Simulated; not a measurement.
# Timings for C3H10OSi: RPBE and HSE06

C3H10OSi has 15 atoms, and is taken here with a charge of −1 and with spin multiplicity 2. A run at the HSE06-D3(BJ)/cc-pVTZ level (294 basis functions) needed 26 s, on 4 threads of an Arm Neoverse V2.

Neighbour distances include: Si–O 1.65 Å, Si–C 1.88 Å, C–C 1.53 Å, Si–H 1.49 Å. Single point, run with an electronic-structure code. Settings: cc-pVTZ (294 functions); restricted open-shell. HSE06-D3(BJ) took 26 s on 4 threads of an Arm Neoverse V2. Result: energy −484.75125 hartree.

Another geometry was used too. Neighbour distances include: Si–O 1.63 Å, Si–C 1.92 Å, C–C 1.54 to 1.63 Å, Si–H 1.35 to 1.58 Å. The geometry need not be a minimum. Single point with forces, computed with an electronic-structure code. Settings: x2c-TZVPPall (306 functions); unrestricted; density fitting. RPBE took 6.0 s on 4 threads of an Arm Neoverse V2. Result: energy −485.65772 hartree.

The HSE06-D3(BJ)/cc-pVTZ run was launched with `dft run in.yaml --threads 4 --pin off --events-out ev --progress --plain --max-ram 10444MiB`.

Each time is the wall time of a single run on a host shared with other jobs, which makes it rough. The times of the program are those of a development build of December 2026. Unless noted, its times include a search for a lower state from other starts. Results belong to these settings; their convergence is not shown here.
